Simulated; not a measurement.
# The cost of calculations on C2H8BSe

C2H8BSe (SMILES BC(C)[SeH2+]) has 12 atoms, and is taken here with a charge of +1 and with spin multiplicity 1. A run at the r²SCAN-D4/def2-SVP level (114 basis functions) needed 3.6 s, on 2 threads of an Intel Xeon at 2.5 GHz (Skylake/Cascade Lake). Every run below took under ten seconds.

Neighbour distances include: C–Se 2.04 Å, C–C 1.53 Å, B–C 1.57 Å, Se–H 1.45 to 1.46 Å. Single points, run with an electronic-structure code. Each one ran with 2 threads of an Intel Xeon at 2.5 GHz (Skylake/Cascade Lake).

| Method | Basis | Energy (hartree) | Wall time | Notes |
| --- | --- | --- | --- | --- |
| r²SCAN-D4 | def2-SVP (114 functions) | −2506.65677 | 3.6 s | no search from other starts |
| HF | STO-3G (41 functions) | −2477.16431 | 0.63 s |  |

No ratio is drawn from the two times, since the runs differ in settings.

The r²SCAN-D4/def2-SVP run was launched with `dft run input.yaml --threads 2 --pin off --max-ram 4350MiB --events-out events.jsonl --progress --plain --runs-dir runs`.

Times are wall-clock times, each measured once on a host shared with other jobs, which makes it rough. The program was a development build of December 2026, and later builds may differ in speed. Unless noted, its times include a search for a lower state from other starts. Results belong to these settings; their convergence is not shown here.
